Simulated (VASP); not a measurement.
# The cost of calculations on ScF6

The system is a crystal of composition ScF6. A run at the r²SCAN level (7 atoms, 8×8×6 k mesh) needed 32 min in VASP, with 1 MPI rank on an Intel Xeon.

Cell: 7 atoms, space group P4/mmm, edges of 4.100, 4.100 and 6.352 Å, angles of 90°, 15.25 Å³ per atom. Single points with forces, stress and populations, computed with VASP 6.6.1. Settings: an 8×8×6 k mesh; spin-polarised. Each one ran with 1 MPI rank on an Intel Xeon.

| Method | Basis | Gap (eV) | Pressure (GPa) | Largest force (eV/Å) | Net moment (μB) | Wall time |
| --- | --- | --- | --- | --- | --- | --- |
| PBE | PAW (F, Sc_sv), 600 eV | none | 0.3 | 0.394 | 1.00 | 15 min |
| r²SCAN | PAW (F, Sc_sv), 660 eV | none | −2.2 | 0.134 | 1.00 | 32 min |

No cost ratio is given, since the runs differ in settings. The time of r²SCAN includes a first step with PBE, which took 12 min.

Each step of the r²SCAN run was launched with `mpirun -np 1 vasp_std > vasp.out`.

Each time is the wall time of a single run on a shared host, where other jobs can slow it. The results hold for the settings shown, and need not be converged.
